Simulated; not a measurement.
# What HF and r²SCAN cost for C2H6Al2

C2H6Al2 (SMILES [CH2]1[CH2][AlH2-][Al+]1) has 10 atoms, and is taken here as neutral and with spin multiplicity 1. A run at the r²SCAN-D4/def2-SVP level (94 basis functions) finished in 6.6 s, on 1 thread of an AMD EPYC (Zen 3). Every run below took under ten seconds.

Neighbour distances include: Al–Al 2.63 Å, Al–C 1.98 to 2.04 Å, C–C 1.57 Å, Al–H 1.57 Å. Single points, computed with an electronic-structure code. Each run used 1 thread of an AMD EPYC (Zen 3).
- r²SCAN-D4 (def2-SVP, 94 functions; no search from other starts): 6.6 s; energy −564.29067 hartree
- HF (STO-3G, 34 functions): 0.60 s; energy −556.25413 hartree

No ratio is drawn from the two times, since the runs differ in settings.

The r²SCAN-D4/def2-SVP run was launched with `dft run input.yaml --threads 1 --pin off --max-ram 2610MiB --events-out events.jsonl --progress --plain --runs-dir runs`.

Each time is the wall time of a single run on a shared host, where other jobs can slow it. The times of the program are those of a development build of December 2026. Unless noted, its times include a search for a lower state from other starts. Results belong to these settings; their convergence is not shown here.
